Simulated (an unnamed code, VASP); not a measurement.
Timings for Cs2LiI3: r²SCAN

The system is a crystal of composition Cs2LiI3. A relaxation of cell and atoms at the r²SCAN+rVV10 level (6 atoms, 6×6×2 k mesh) finished in 2.9 h in VASP, with 1 MPI rank on an Intel Xeon.

Starting cell: 6 atoms, space group P-3m1, edges of 4.842, 4.842 and 12.943 Å, angles of 90°, 90° and 120°, 43.80 Å³ per atom. Relaxation of cell and atoms, computed with VASP 6.6.1. Settings: plane waves to 830 eV with PAW (Cs_sv, I, Li_sv); a 6×6×2 k mesh; no spin polarisation. r²SCAN+rVV10 took 2.9 h with 1 MPI rank on an Intel Xeon. Result: relaxed volume 44.88 Å³/atom, gap 4.06 eV.

The time of r²SCAN+rVV10 includes a first relaxation with PBE, which took 85 min.

Starting cell: 6 atoms, space group P-3m1, edges of 5.026, 5.026 and 12.471 Å, angles of 90°, 90° and 120°, 45.47 Å³ per atom. Relaxation of cell and atoms, computed with the unnamed code. Settings: plane waves to 420 eV with PAW; a 6×6×2 k mesh; no spin polarisation; PBEsol. Result: relaxed volume 43.80 Å³/atom, gap 3.55 eV.

Each step of the r²SCAN+rVV10 run was launched with:
    mpirun -np 1 vasp_std > vasp.out

Times are wall-clock times, each measured once on a shared host, where other jobs can slow it. Gaps are read on the k mesh, which can miss the band edges. The results hold for the settings shown, and need not be converged.
